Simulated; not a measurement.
# How long does CCSD(T) take for Cs4H3?

Cs4H3 has 7 atoms, and is taken here as neutral and with spin multiplicity 2. A run at the CCSD(T)/def2-TZVP level (134 basis functions) finished in 2.4 min, on 4 threads of an Arm Neoverse V2, building on an earlier run. Every run below took under five minutes.

Neighbour distances: Cs–Cs 4.38 to 5.53 Å, Cs–H 2.66 to 3.05 Å. Single points, run with an electronic-structure code. Settings: def2-TZVP (134 functions); unrestricted; no search from other starts; core potential; started from an earlier run. Each one ran with 4 threads of an Arm Neoverse V2.

| Method | Energy (hartree) | Correlation energy (hartree) | Wall time | Notes |
| --- | --- | --- | --- | --- |
| PBE-D4 | −82.40188 | – | 4.5 s |  |
| B97M-V | −82.44450 | – | 32 s |  |
| r²SCAN-D4 | −82.40925 | – | 12 s |  |
| HSE06-D4 | −82.36762 | – | 6.5 s |  |
| r²SCAN0-D4 | −82.34013 | – | 13 s |  |
| ωB97M-V | −82.07600 | – | 26 s |  |
| B2PLYP | −82.02329 | – | 8.0 s | no frozen orbitals |
| RPA@PBE | −81.87306 | −0.78344 | 7.0 s | no frozen orbitals |
| CCSD(T) | −81.63514 | −0.51905 | 2.4 min | no frozen orbitals |

No ratio to PBE-D4 is drawn for the higher levels, because of different settings or a start from an earlier run.

The CCSD(T) run was launched with `dft run in.yaml --threads 4 --pin off --events-out ev --progress --plain --max-ram 3916MiB`.

Each time is the wall time of a single run on a shared host, where other jobs can slow it. The program was a development build of December 2026, and later builds may differ in speed. Results belong to these settings; their convergence is not shown here.
